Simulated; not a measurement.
# What PBE and r²SCAN cost for Rb2LiNb2Te2O12

The system is a periodic cell of composition Rb2LiNb2Te2O12. A run at the r²SCAN level (19 atoms, 6×6×6 k mesh) finished in 7.6 min, on 2 threads of an Arm Neoverse V2. Every run below took under ten minutes.

Cell: 19 atoms, space group P1, edges of 7.468, 7.474 and 7.499 Å, angles of 90.9°, 119.7° and 118.9°, 15.78 Å³ per atom. Single points with forces, stress, populations and field gradients, computed with an electronic-structure code. Settings: no spin polarisation. Each run used 2 threads of an Arm Neoverse V2.
- PBE (plane waves to 420 eV with PAW; 6×5×5 mesh; also fields on a grid): 3.0 min; no gap, pressure −1.4 GPa, largest force 0.647 eV/Å
- r²SCAN (plane waves to 500 eV with PAW; 6×6×6 mesh): 7.6 min; no gap, pressure −5.6 GPa, largest force 0.694 eV/Å

No cost ratio is given, since the runs differ in settings. The forces show that the atoms are well away from equilibrium.

The r²SCAN run was launched with `dft run input.yaml --threads 2 --pin off --max-ram 5120MiB --backend cpu --events-out ev --progress --plain --runs-dir out`.

Times are wall-clock times, each measured once on a shared host, where other jobs can slow it. The program was a development build of December 2026, and later builds may differ in speed. The results hold for the settings shown, and need not be converged.
